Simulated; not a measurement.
# Zn2SnN2 at 2 levels of theory: results, times and hardware

The system is a crystal of composition Zn2SnN2. A run at the r²SCAN level (5 atoms, 12×12×4 k mesh) needed 14 s, on 1 thread of an Intel Xeon 6975P-C (Granite Rapids). Every run below took under a minute.

Cell: 5 atoms, space group P-6m2, edges of 3.376, 3.376 and 8.372 Å, angles of 90°, 90° and 120°, 16.53 Å³ per atom. Single points with forces and stress, run with an electronic-structure code. Settings: a 12×12×4 k mesh; no spin polarisation. Each one ran with 1 thread of an Intel Xeon 6975P-C (Granite Rapids).

| Method | Basis | Gap (eV) | Pressure (GPa) | Largest force (eV/Å) | Wall time | Notes |
| --- | --- | --- | --- | --- | --- | --- |
| PBE | PAW, 420 eV | none | 0.0 | 0.005 | 54 s | also bands on a path, DOS, Bader charges, populations and fields on a grid |
| r²SCAN | PAW, 500 eV | none | −3.5 | 0.184 | 14 s |  |

No ratio is drawn from the two times, since the runs differ in settings.

The r²SCAN run was launched with `dft run input.yaml --threads 1 --pin off --max-ram 2560MiB --backend cpu --events-out ev --progress --plain --runs-dir out`.

Each time is the wall time of a single run on a host shared with other jobs, which makes it rough. The program was a development build of December 2026, and later builds may differ in speed. Results belong to these settings; their convergence is not shown here.
